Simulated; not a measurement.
# CH7OSSi: results and run times by method

CH7OSSi (SMILES C[SH+][SiH2]O) has 11 atoms, and is taken here with a charge of +1 and with spin multiplicity 1. A run at the r²SCAN-D4/def2-SVP level (99 basis functions) finished in 1.8 s, on 2 threads of an Arm Neoverse V1. Every run below took under ten seconds.

Neighbour distances include: Si–S 2.33 Å, C–S 1.82 Å, Si–O 1.60 Å, S–H 1.34 Å. Single points, run with an electronic-structure code. Hardware for each run: 2 threads of an Arm Neoverse V1.
- r²SCAN-D4 (def2-SVP, 99 functions; no search from other starts): 1.8 s; energy −804.57938 hartree
- HF (STO-3G, 35 functions): 0.14 s; energy −793.95671 hartree

No cost ratio is given, since the runs differ in settings.

The r²SCAN-D4/def2-SVP run was launched with `dft run input.yaml --threads 2 --pin off --max-ram 4350MiB --events-out events.jsonl --progress --plain --runs-dir runs`.

Times are wall-clock times, each measured once on a shared host, where other jobs can slow it. The times of the program are those of a development build of December 2026. Unless noted, its times include a search for a lower state from other starts. The results hold for the settings shown, and need not be converged.
